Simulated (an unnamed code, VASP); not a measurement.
# What PBE and HSE06 cost for Al4SbP3

The system is a crystal of composition Al4SbP3. A run at the HSE06 level (8 atoms, 4×4×2 k mesh) finished in 71 s in the unnamed code, on 4 threads of an Arm Neoverse V1.

Cell: 8 atoms, space group P-4m2, edges of 3.997, 3.997 and 11.283 Å, angles of 90°, 22.53 Å³ per atom. Single points with forces, stress and bands on a path, computed with the unnamed code. Settings: no spin polarisation. Hardware for each run: 4 threads of an Arm Neoverse V1.
- PBE (plane waves to 420 eV with PAW; 6×6×2 mesh): 9.1 s; gap 0.72 eV, pressure 1.3 GPa, largest force 0.059 eV/Å
- r²SCAN (plane waves to 500 eV with PAW; 6×6×2 mesh): 7.3 s; gap 0.98 eV, pressure 0.0 GPa, largest force 0.001 eV/Å
- HSE06 (plane waves to 420 eV with PAW; 4×4×2 mesh; also fields on a grid): 71 s; gap 1.30 eV, pressure −0.1 GPa, largest force 0.019 eV/Å
- PBE0 (plane waves to 420 eV with PAW; 4×4×2 mesh): 71 s; gap 1.96 eV, pressure −0.2 GPa, largest force 0.019 eV/Å

No ratio to PBE is drawn for r²SCAN, HSE06 or PBE0, since the runs differ in settings.

Starting cell: 8 atoms, space group P-4m2, edges of 4.020, 4.020 and 11.347 Å, angles of 90°, 22.92 Å³ per atom. Relaxation of cell and atoms, computed with VASP 6.6.1. Settings: plane waves to 550 eV with PAW (Al, P, Sb); a 6×6×2 k mesh; no spin polarisation; r²SCAN. Result: relaxed volume 22.49 Å³/atom, gap 0.93 eV.

r²SCAN includes a first relaxation with PBE.

The HSE06 run was launched with `dft run input.yaml --threads 4 --pin off --max-ram 6451MiB --backend cpu --events-out ev --progress --plain --runs-dir out`.

Times are wall-clock times, each measured once on a shared host, where other jobs can slow it. The unnamed code was a development build of December 2026, and later builds may differ in speed. Gaps are read on the k mesh, which can miss the band edges. Results belong to these settings; their convergence is not shown here.
